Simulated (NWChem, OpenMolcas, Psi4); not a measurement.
# C3H8Si: results and run times by method

C3H8Si has 12 atoms, and is taken here as neutral and with spin multiplicity 1. A run at the CCSD(T)/6-31G* level (76 basis functions) finished in 14 s in Psi4, on 1 thread of an AMD EPYC 9R45 (Zen 5).

Neighbour distances: Si–C 1.90 to 2.31 Å, C–C 1.51 to 1.53 Å, Si–H 1.53 Å, C–H 1.09 to 1.15 Å. Single points, run with Psi4 1.11. Settings: 6-31G* (76 functions).

| Method | Energy (hartree) | Correlation energy (hartree) | HOMO–LUMO gap (eV) | Dipole (D) | Wall time | Hardware | Notes |
| --- | --- | --- | --- | --- | --- | --- | --- |
| PBE | −408.20808 | – | 2.86 | 2.12 | 20 s | 1 thread, AMD EPYC 9R45 (Zen 5) | also forces |
| revPBE | −408.43523 | – | 2.90 | 2.12 | 18 s | 1 thread, AMD EPYC 9R45 (Zen 5) | also forces |
| r²SCAN | −408.42212 | – | 3.23 | 2.14 | 38 s | 1 thread, AMD EPYC 9R45 (Zen 5) | also forces |
| HF | −407.09590 | – | 10.37 | 1.86 | 11 s | 1 thread, AMD EPYC 7R43 (Zen 3) | also forces |
| B3LYP | −408.55707 | – | 4.40 | 1.94 | 18 s | 1 thread, AMD EPYC 9R45 (Zen 5) | also forces |
| M06-2X | −408.44431 | – | 6.59 | 1.84 | 39 s | 1 thread, AMD EPYC 9R45 (Zen 5) | also forces |
| ωB97M-V | −408.43798 | – | 8.77 | 1.86 | 3.0 min | 1 thread, AMD EPYC 9R45 (Zen 5) |  |
| B2PLYP | −408.23734 | – | – | – | 31 s | 1 thread, AMD EPYC 7R43 (Zen 3) | 8 frozen orbitals; density fitting for correlation |
| MP2 | −407.56597 | −0.47007 | – | – | 8.7 s | 1 thread, AMD EPYC 7R43 (Zen 3) | 8 frozen orbitals |
| MP3 | −407.60978 | −0.51388 | – | – | 13 s | 1 thread, AMD EPYC 7R43 (Zen 3) | 8 frozen orbitals |
| CCSD(T) | −407.63762 | −0.54172 | – | – | 14 s | 1 thread, AMD EPYC 9R45 (Zen 5) | 8 frozen orbitals |

At the same numerical settings on the same kind of machine, r²SCAN took about 2.1 times as long as revPBE, and B3LYP about as long. No ratio to revPBE is drawn for some of the others, since the runs differ in hardware or settings. MP2 gives 87 % of the correlation energy of CCSD(T).

The geometry is the same as above. Single points, computed with OpenMolcas 26.06. Settings: 6-31G* (76 functions). Each run used 1 thread of an Intel Xeon Platinum 8375C (Ice Lake).

| Method | Energy (hartree) | Correlation energy (hartree) | HOMO–LUMO gap (eV) | Dipole (D) | Notes |
| --- | --- | --- | --- | --- | --- |
| PBE | −408.20808 | – | 2.86 | 2.12 | also forces |
| r²SCAN | −408.42213 | – | 3.23 | 2.14 | also forces |
| HF | −407.09590 | – | 10.37 | 1.86 | also forces |
| B3LYP | −408.55707 | – | 4.40 | 1.94 | also forces |
| B2PLYP | −408.23743 | – | – | – | 8 frozen orbitals |
| MP2 | −407.56597 | −0.47007 | – | – | 8 frozen orbitals |
| CCSD(T) | −407.63762 | −0.54172 | – | – | 8 frozen orbitals |

MP2 gives 87 % of the correlation energy of CCSD(T).

The geometry is the same as above. Single points, computed with NWChem 7.3.0. Settings: 6-31G* (76 functions). Hardware for each run: 1 thread of an Intel Xeon 6975P-C (Granite Rapids).

| Method | Energy (hartree) | Correlation energy (hartree) | HOMO–LUMO gap (eV) | Dipole (D) | Notes |
| --- | --- | --- | --- | --- | --- |
| PBE | −408.20808 | – | – | 2.12 | also forces |
| HF | −407.09590 | – | 10.37 | 1.86 | also forces |
| PBE0 | −408.26368 | – | 4.76 | 2.04 | also forces |
| MP2 | −407.56597 | −0.47007 | – | – | 8 frozen orbitals; also forces |
| CCSD(T) | −407.63762 | −0.54172 | – | – | 8 frozen orbitals |

MP2 gives 87 % of the correlation energy of CCSD(T).

The CCSD(T) (Psi4) run was launched with `python calc.py`.

Each time is the wall time of a single run on a host shared with other jobs, which makes it rough. The results hold for the settings shown, and need not be converged.
